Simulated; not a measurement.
# Timings for C2H3AlO: PBE and PBE0

C2H3AlO has 7 atoms, and is taken here as neutral and with spin multiplicity 1. A geometry optimisation at the PBE0-D4/def2-TZVP level (148 basis functions) finished in 45 s, on 2 threads of an Arm Neoverse V2.

Neighbour distances at the start include: Al–O 1.85 Å, Al–C 1.79 Å, C–O 1.24 Å, Al–H 1.58 Å. Geometry optimisation, run with an electronic-structure code. Settings: def2-TZVP (148 functions). PBE0-D4 took 45 s on 2 threads of an Arm Neoverse V2. Result: energy −395.20996 hartree, dipole 3.54 D.

Neighbour distances at the start include: Al–O 1.91 Å, Al–C 1.69 Å, C–O 1.21 Å, Al–H 1.57 Å. Geometry optimisation, computed with an electronic-structure code. Settings: def2-SVP (75 functions). PBE-D4 took 19 s on 2 threads of an Arm Neoverse V2. Result: energy −394.93463 hartree, dipole 0.49 D.

The PBE0-D4/def2-TZVP run was launched with `dft run in.yaml --threads 2 --pin off --events-out ev --progress --plain --max-ram 4352MiB`.

Times are wall-clock times, each measured once on a shared host, where other jobs can slow it. The times of the program are those of a development build of December 2026. Unless noted, its times include a search for a lower state from other starts. The results hold for the settings shown, and need not be converged.
